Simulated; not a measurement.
PO2 at 12 levels of theory: results, times and hardware

PO2 has 3 atoms, and is taken here as neutral and with spin multiplicity 4, which need not be its ground state. A run at the CCSDT(Q)/cc-pVDZ level (46 basis functions) needed 64 s, on 1 thread of an Arm Neoverse V1. Every run below took under five minutes.

Neighbour distances: P–O 1.72 Å, O–O 1.33 Å. Single points, computed with an electronic-structure code. Settings: cc-pVDZ (46 functions); unrestricted. Each one ran with 1 thread of an Arm Neoverse V1.

Method    Energy (hartree)  Correlation energy (hartree)  Dipole (D)  Wall time  Notes
BLYP      −491.60162        –                             –           2.2 s
PBE       −491.30660        –                             –           2.1 s
r²SCAN    −491.51347        –                             1.40        6.0 s      also forces
HF        −490.31581        –                             –           0.87 s
B3LYP     −491.62275        –                             –           1.9 s
PBE0      −491.32313        –                             1.55        2.0 s      also forces
ωB97X-V   −491.49522        –                             –           7.5 s
B2PLYP    −491.35365        –                             –           2.6 s      7 frozen orbitals
RPA@PBE   −490.94444        −0.67661                      –           3.9 s      7 frozen orbitals
CCSD(T)   −490.76545        −0.44964                      –           7.0 s      7 frozen orbitals; also forces
CCSDT(Q)  −490.76831        −0.45249                      –           64 s       7 frozen orbitals

No ratio to PBE is drawn for the higher levels, because of different settings or searches for a lower state. CCSDT(Q) lies 2.86 millihartree below CCSD(T).

Another geometry was used too. Neighbour distances: P–O 1.74 Å, O–O 1.34 Å. The geometry need not be a minimum. Single points, computed with an electronic-structure code. Settings: cc-pVDZ (46 functions); unrestricted. Each run used 1 thread of an Arm Neoverse V1.

Method  Energy (hartree)  Correlation energy (hartree)  Wall time  Notes
PBE     −491.30846        –                             2.3 s
MP2     −490.72263        −0.40786                      1.8 s      7 frozen orbitals

No ratio is drawn from the two times, since the runs differ in settings.

The CCSDT(Q) run was launched with:
    dft run in.yaml --threads 1 --pin off --events-out ev --progress --plain --max-ram 2393MiB

Times are wall-clock times, each measured once on a shared host, where other jobs can slow it. The program was a development build of December 2026, and later builds may differ in speed. Unless noted, its times include a search for a lower state from other starts. Results belong to these settings; their convergence is not shown here.
